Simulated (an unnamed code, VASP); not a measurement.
# Timings for Cs7MoSn8I24: HSE06 and more

The system is a supercell of composition Cs7MoSn8I24 with a charge of +1 per cell. A run at the HSE06 level (40 atoms, 1×1×1 shifted k mesh) finished in 29 s in the unnamed code, on one NVIDIA GB200 GPU and 8 threads of an Arm Neoverse V2.

Cell: 40 atoms, edges of 12.314 Å, angles of 90°, 46.69 Å³ per atom. Single points with forces, populations and analysis of states, run with the unnamed code. Settings: a 1×1×1 shifted k mesh; no spin polarisation; symmetry off. Hardware for each run: one NVIDIA GB200 GPU and 8 threads of an Arm Neoverse V2.
- r²SCAN (plane waves to 500 eV with PAW): 5.1 s; gap 0.74 eV, largest force 0.350 eV/Å
- HSE06 (plane waves to 420 eV with PAW): 29 s; gap 1.52 eV, largest force 0.312 eV/Å

No cost ratio is given, since the runs differ in settings.

The cell is the same as above. Single point with forces and stress, computed with VASP 6.6.1. Settings: plane waves to 400 eV with PAW (Cs_sv, I, Mo_sv, Sn_d); a 1×1×1 shifted k mesh; no spin polarisation; symmetry off. PBEsol result: largest force 0.122 eV/Å.

The HSE06 run was launched with `dft run in.yaml --threads 8 --pin off --max-ram 118750MiB --runs-dir r --events-out ev --progress --plain --backend cuda --devices 0, --max-vram 170GiB`.

Times are wall-clock times, each measured once on a shared host, where other jobs can slow it. Other jobs may have used the GPU too. The unnamed code was a development build of December 2026, and later builds may differ in speed. Gaps lie between the cell's highest filled and lowest empty level on the k mesh. The results hold for the settings shown, and need not be converged.
